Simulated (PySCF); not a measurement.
# How long does PBE0 take for C4H10Ge?

C4H10Ge (SMILES C1C[CH2][GeH2][CH2]1) has 15 atoms, and is taken here as neutral and with spin multiplicity 1. An NMR calculation at the PBE0/6-311G** level (176 basis functions) finished in 17 s in PySCF, on 1 thread of an Arm Neoverse V2. Every run below took under a minute.

Neighbour distances: Ge–C 1.98 Å, C–C 1.53 Å, Ge–H 1.51 Å, C–H 1.09 Å. NMR calculations with field gradients, computed with PySCF 2.14.0 (with in-house routines). Settings: density fitting. Hardware for each run: 1 thread of an Arm Neoverse V2.
- LDA (pcSseg-1, 159 functions): 18 s; mean C shielding 158.3 ppm, mean H shielding 29.22 ppm, HOMO–LUMO gap 7.01 eV
- PBE0 (6-311G**, 176 functions): 17 s; mean C shielding 167.2 ppm, mean H shielding 30.09 ppm, HOMO–LUMO gap 8.75 eV

No ratio is drawn from the two times, since the runs differ in settings.

Each time is the wall time of a single run on a shared host, where other jobs can slow it. The results hold for the settings shown, and need not be converged.
